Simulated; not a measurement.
# The cost of calculations on C5H4

C5H4 has 9 atoms, and is taken here with a charge of +1 and with spin multiplicity 2. A run at the MP2/def2-QZVPP level (400 basis functions) took 91 s, on 4 threads of an Intel Xeon Platinum 8488C (Sapphire Rapids). Every run below took under five minutes.

Neighbour distances: C–C 1.23 to 1.42 Å, C–H 1.07 to 1.10 Å. Single points, computed with an electronic-structure code. Settings: unrestricted. Hardware for each run: 4 threads of an Intel Xeon Platinum 8488C (Sapphire Rapids).

| Method | Basis | Energy (hartree) | Correlation energy (hartree) | Wall time | Notes |
| --- | --- | --- | --- | --- | --- |
| LDA | def2-TZVPP | −190.74296 | – | 3.2 s |  |
| PBE-D4 | def2-TZVPP | −192.30187 | – | 6.2 s |  |
| r²SCAN-D4 | def2-TZVPP | −192.43369 | – | 10 s |  |
| B3LYP-D4 | def2-TZVPP | −192.56357 | – | 11 s |  |
| PBE0-D4 | def2-SVP (90 functions) | −192.09585 | – | 2.7 s |  |
| ωB97M-V | def2-TZVPP | −192.45845 | – | 19 s |  |
| B2PLYP | def2-TZVPP | −192.37274 | – | 13 s | 5 frozen orbitals |
| MP2 | def2-QZVPP (400 functions) | −192.06101 | −0.73710 | 91 s | 5 frozen orbitals |
| CCSD(T) | def2-TZVPP | −192.10022 | −0.78413 | 2.0 min | 5 frozen orbitals |

No ratio to PBE-D4/def2-TZVPP is drawn for the higher levels, because of different settings or searches for a lower state. ⟨S²⟩ of the unrestricted determinant reaches 1.11, against 0.75 for a pure spin state.

The MP2/def2-QZVPP run was launched with `dft run input.yaml --threads 4 --pin off --max-ram 10240MiB --backend cpu --events-out ev --progress --plain --runs-dir out`.

Times are wall-clock times, each measured once on a host shared with other jobs, which makes it rough. The program was a development build of December 2026, and later builds may differ in speed. Unless noted, its times include a search for a lower state from other starts. Results belong to these settings; their convergence is not shown here.
